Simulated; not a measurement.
# The cost of calculations on C4H10BPS

C4H10BPS (SMILES PBSC1CCC1) has 17 atoms, and is taken here as neutral and with spin multiplicity 1. A run at the CCSD(T)/def2-SVP level (156 basis functions) finished in 37 s, on 4 threads of an Arm Neoverse V1. Every run below took under a minute.

Neighbour distances include: C–S 1.82 Å, B–S 1.77 Å, B–P 1.90 Å, C–C 1.54 Å. Single points, computed with an electronic-structure code. Each one ran with 4 threads of an Arm Neoverse V1.

| Method | Basis | Energy (hartree) | Correlation energy (hartree) | Wall time | Notes |
| --- | --- | --- | --- | --- | --- |
| MP2 | def2-TZVPP (379 functions) | −921.43790 | −1.11553 | 12 s | 15 frozen orbitals |
| CCSD(T) | def2-SVP (156 functions) | −920.89362 | −1.02119 | 37 s | 15 frozen orbitals |

No cost ratio is given, since the runs differ in settings.

Another geometry was used too. Neighbour distances include: C–S 1.84 Å, B–S 1.75 Å, B–P 1.90 Å, C–C 1.53 to 1.54 Å. Single point, computed with an electronic-structure code. Settings: def2-SVP (156 functions); no search from other starts. r²SCAN-D4 took 2.6 s on 4 threads of an Arm Neoverse V1. Result: energy −922.29921 hartree.

The CCSD(T)/def2-SVP run was launched with `dft run input.yaml --threads 4 --pin off --max-ram 7830MiB --events-out events.jsonl --progress --plain --runs-dir runs`.

Times are wall-clock times, each measured once on a host shared with other jobs, which makes it rough. The times of the program are those of a development build of December 2026. Unless noted, its times include a search for a lower state from other starts. Results belong to these settings; their convergence is not shown here.
